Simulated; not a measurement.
# CH8Si2Sn: results and run times by method

CH8Si2Sn (SMILES C[Si]([SiH3])=[SnH2]) has 12 atoms, and is taken here as neutral and with spin multiplicity 1. A run at the r²SCAN-D4/def2-SVP level (116 basis functions) needed 1.2 s, on 2 threads of an Intel Xeon 6975P-C (Granite Rapids). Every run below took under ten seconds.

Neighbour distances include: Sn–Si 2.60 Å, Si–Si 2.35 Å, Si–C 1.92 Å, Sn–H 1.81 to 1.85 Å. Single points, computed with an electronic-structure code. Each run used 2 threads of an Intel Xeon 6975P-C (Granite Rapids).

| Method | Basis | Energy (hartree) | Wall time | Notes |
| --- | --- | --- | --- | --- |
| r²SCAN-D4 | def2-SVP (116 functions) | −835.91839 | 1.2 s | no search from other starts; core potential |
| HF | STO-3G (58 functions) | −6576.47220 | 0.36 s |  |

No ratio is drawn from the two times, since the runs differ in settings.

The r²SCAN-D4/def2-SVP run was launched with `dft run input.yaml --threads 2 --pin off --max-ram 4350MiB --events-out events.jsonl --progress --plain --runs-dir runs`.

Each time is the wall time of a single run on a host shared with other jobs, which makes it rough. The program was a development build of December 2026, and later builds may differ in speed. Unless noted, its times include a search for a lower state from other starts. Results belong to these settings; their convergence is not shown here.
